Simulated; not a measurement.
How long does CCSD take for C4O4Pt?

C4O4Pt (SMILES [O+]#[C-]->[Pt](<-[C-]#[O+])(<-[C-]#[O+])<-[C-]#[O+]) has 9 atoms, and is taken here as neutral and with spin multiplicity 1. A run at the CCSD/ANO-RCC-VDZ level (124 basis functions) needed 94 s, on 1 thread of an Intel Xeon 6975P-C (Granite Rapids). Every run below took under five minutes.

Neighbour distances: Pt–C 1.98 to 1.99 Å, C–O 1.14 Å. Single points with forces, run with an electronic-structure code. Each run used 1 thread of an Intel Xeon 6975P-C (Granite Rapids).

Method  Basis                        Energy (hartree)  Correlation energy (hartree)  HOMO–LUMO gap (eV)  Dipole (D)  Wall time  Notes
PBE     def2-SVP (144 functions)     −571.96840        –                             4.52                0.01        14 s       core potential
HF      def2-SVP (144 functions)     −569.02194        –                             13.19               0.02        13 s       core potential
B3LYP   def2-SVP (144 functions)     −572.41555        –                             6.25                0.01        19 s       core potential
PBE0    def2-SVP (144 functions)     −571.87506        –                             6.73                0.01        19 s       core potential
MP2     def2-SVP (144 functions)     −570.67774        −1.65580                      –                   –           29 s       8 frozen orbitals; core potential
CCSD    ANO-RCC-VDZ (124 functions)  −18865.14659      −1.09175                      –                   –           94 s       38 frozen orbitals; no search from other starts; scalar-relativistic

On like hardware and at like settings, PBE0/def2-SVP took about 1.3 times as long as PBE/def2-SVP, and MP2/def2-SVP about 2.0 times. No ratio to PBE/def2-SVP is drawn for CCSD/ANO-RCC-VDZ, since the runs differ in settings.

The CCSD/ANO-RCC-VDZ run was launched with:
    dft run run.yaml --threads 1 --pin off --max-ram 3480MiB --events-out events.jsonl --progress --plain --runs-dir runs

Times are wall-clock times, each measured once on a host shared with other jobs, which makes it rough. The program was a development build of December 2026, and later builds may differ in speed. Unless noted, its times include a search for a lower state from other starts. The results hold for the settings shown, and need not be converged.
